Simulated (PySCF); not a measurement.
# What KT2 and PBE0 cost for C6H8O2

C6H8O2 (SMILES O=CC1CCCC1=O) has 16 atoms, and is taken here as neutral and with spin multiplicity 1. An NMR calculation at the PBE0/def2-SVP level (152 basis functions) took 15 s in PySCF, on 1 thread of an Intel Xeon 6975P-C (Granite Rapids). Every run below took under a minute.

Neighbour distances: C–O 1.20 Å, C–C 1.51 to 1.54 Å, C–H 1.09 to 1.11 Å. NMR calculation, run with PySCF 2.14.0 (with in-house routines). Settings: def2-SVP (152 functions); density fitting. PBE0 took 15 s on 1 thread of an Intel Xeon 6975P-C (Granite Rapids). Result: mean C shielding 105.5 ppm, mean H shielding 28.63 ppm, HOMO–LUMO gap 6.22 eV.

Another geometry was used too. Neighbour distances: C–O 1.20 Å, C–C 1.51 to 1.53 Å, C–H 1.09 to 1.10 Å. NMR calculation with field gradients and fields on a grid, run with PySCF 2.14.0 (with in-house routines). Settings: pcSseg-1 (176 functions); density fitting; continuum solvent, methanol. KT2 took 20 s on 1 thread of an Intel Xeon 6975P-C (Granite Rapids). Result: mean C shielding 91.6 ppm, mean H shielding 28.19 ppm, HOMO–LUMO gap 3.64 eV.

Each time is the wall time of a single run on a host shared with other jobs, which makes it rough. The results hold for the settings shown, and need not be converged.
